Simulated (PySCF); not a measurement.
# Timings for C2H6N2Si: PBE, B3LYP and more

C2H6N2Si (SMILES C#C[SiH](N)N) has 11 atoms, and is taken here as neutral and with spin multiplicity 1. An NMR calculation at the B3LYP/pcSseg-2 level (271 basis functions) needed 32 s in PySCF, on 1 thread of an Arm Neoverse V1. Every run below took under a minute.

Neighbour distances include: Si–N 1.72 Å, Si–C 1.85 Å, C–C 1.22 Å, Si–H 1.50 Å. NMR calculations, run with PySCF 2.14.0 (with in-house routines). Settings: pcSseg-2 (271 functions); density fitting. Each one ran with 1 thread of an Arm Neoverse V1.

| Method | Mean C shielding (ppm) | Mean H shielding (ppm) | HOMO–LUMO gap (eV) | Wall time |
| --- | --- | --- | --- | --- |
| OPBE | 93.1 | 29.64 | 5.27 | 42 s |
| PBE | 85.1 | 29.59 | 5.17 | 40 s |
| B3LYP | 84.5 | 29.82 | 7.03 | 32 s |
| BHandHLYP | 87.2 | 29.84 | 9.66 | 25 s |
| PBE0 | 87.2 | 29.66 | 7.49 | 27 s |

On like hardware and at like settings, B3LYP took about 0.79 times as long as PBE. A ratio under one can come from fewer iterations or a quieter host. No ratio to PBE is drawn for BHandHLYP or PBE0, because of possibly different loads on the hosts.

Times are wall-clock times, each measured once on a host shared with other jobs, which makes it rough. The results hold for the settings shown, and need not be converged.
